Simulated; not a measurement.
# How long does HSE06 take for CaSi47C48H?

The system is a supercell of composition CaSi47C48H with a charge of −1 per cell. A run at the HSE06 level (97 atoms, 1×1×1 shifted k mesh) needed 2.8 min, on 8 threads of an Intel Xeon Platinum 8259CL (Cascade Lake), building on an earlier run. Every run below took under five minutes.

Cell: 97 atoms, edges of 10.718, 10.718 and 10.129 Å, angles of 90°, 90° and 120°, 10.39 Å³ per atom. Single points with forces, run with an electronic-structure code. Settings: a 1×1×1 shifted k mesh; no spin polarisation. Each one ran with 8 threads of an Intel Xeon Platinum 8259CL (Cascade Lake).
- PBE (plane waves to 420 eV with PAW (an earlier set); started from an earlier run): 6.5 s; gap 2.24 eV, largest force 0.024 eV/Å
- r²SCAN (plane waves to 500 eV with PAW (an earlier set)): 18 s; gap 2.61 eV, largest force 0.474 eV/Å
- HSE06 (plane waves to 420 eV with PAW (an earlier set); started from an earlier run; also populations and analysis of states): 2.8 min; gap 3.21 eV, largest force 0.306 eV/Å

No ratio to PBE is drawn for r²SCAN or HSE06, since the runs differ in settings. The gap is 0.97 eV wider with HSE06 than with PBE.

The HSE06 run was launched with `dft run input.yaml --threads 8 --pin off --max-ram 18841MiB --backend cpu --events-out ev --progress --plain --runs-dir out`.

Each time is the wall time of a single run on a shared host, where other jobs can slow it. The program was a development build of December 2026, and later builds may differ in speed. Gaps lie between the cell's highest filled and lowest empty level on the k mesh. Results belong to these settings; their convergence is not shown here.
